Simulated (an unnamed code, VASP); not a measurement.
# How long does HSE06 take for MgGeAs2?

The system is a crystal of composition MgGeAs2. A run at the HSE06 level (8 atoms, 4×4×2 k mesh) took 47 s in the unnamed code, on one NVIDIA H100 GPU and 2 threads of an AMD EPYC 7R13 (Zen 3).

Cell: 8 atoms, space group P-4m2, edges of 4.080, 4.080 and 12.099 Å, angles of 90°, 25.18 Å³ per atom. Single points with forces, stress and bands on a path, computed with the unnamed code. Settings: no spin polarisation.
- PBE (plane waves to 420 eV with PAW; 6×6×2 mesh): 26 s on 2 threads of an AMD EPYC 7R13 (Zen 3); no gap, pressure 1.9 GPa, largest force 0.185 eV/Å
- r²SCAN (plane waves to 500 eV with PAW; 6×6×2 mesh): 18 s on 2 threads of an AMD EPYC 7R13 (Zen 3); no gap, pressure 0.0 GPa, largest force 0.002 eV/Å
- HSE06 (plane waves to 420 eV with PAW; 4×4×2 mesh): 47 s on one NVIDIA H100 GPU and 2 threads of an AMD EPYC 7R13 (Zen 3); no gap, pressure 0.3 GPa, largest force 0.056 eV/Å

No ratio to PBE is drawn for r²SCAN or HSE06, since the runs differ in hardware or settings.

Starting cell: 4 atoms, space group P-4m2, edges of 4.090, 4.090 and 6.113 Å, angles of 90°, 25.56 Å³ per atom. Relaxations of cell and atoms, run with VASP 6.6.1. Settings: a 6×6×4 k mesh; no spin polarisation. Each one ran with 1 MPI rank on an Intel Xeon.
- LDA (plane waves to 600 eV with PAW (As, Ge_d, Mg)): relaxed volume 23.84 Å³/atom, no gap
- r²SCAN (plane waves to 660 eV with PAW (As, Ge_d, Mg)): relaxed volume 24.61 Å³/atom, no gap

r²SCAN includes a first relaxation with PBE.

Starting cell: 4 atoms, space group P-4m2, edges of 4.027, 4.027 and 6.078 Å, angles of 90°, 24.64 Å³ per atom. Relaxation of cell and atoms, computed with VASP 6.6.1. Settings: plane waves to 600 eV with PAW (As, Ge_d, Mg); a 4×4×4 k mesh; no spin polarisation; HSE06 with 4 MPI ranks on an Intel Xeon 6975P-C (Granite Rapids). Result: relaxed volume 24.64 Å³/atom, gap 0.27 eV.

HSE06 includes a first relaxation with PBE.

Each step of the HSE06 (VASP) run was launched with `mpirun -np 4 vasp_std > vasp.out`.

Each time is the wall time of a single run on a shared host, where other jobs can slow it. Other jobs may have used the GPU too. The unnamed code was a development build of December 2026, and later builds may differ in speed. Gaps are read on the k mesh, which can miss the band edges. Results belong to these settings; their convergence is not shown here.
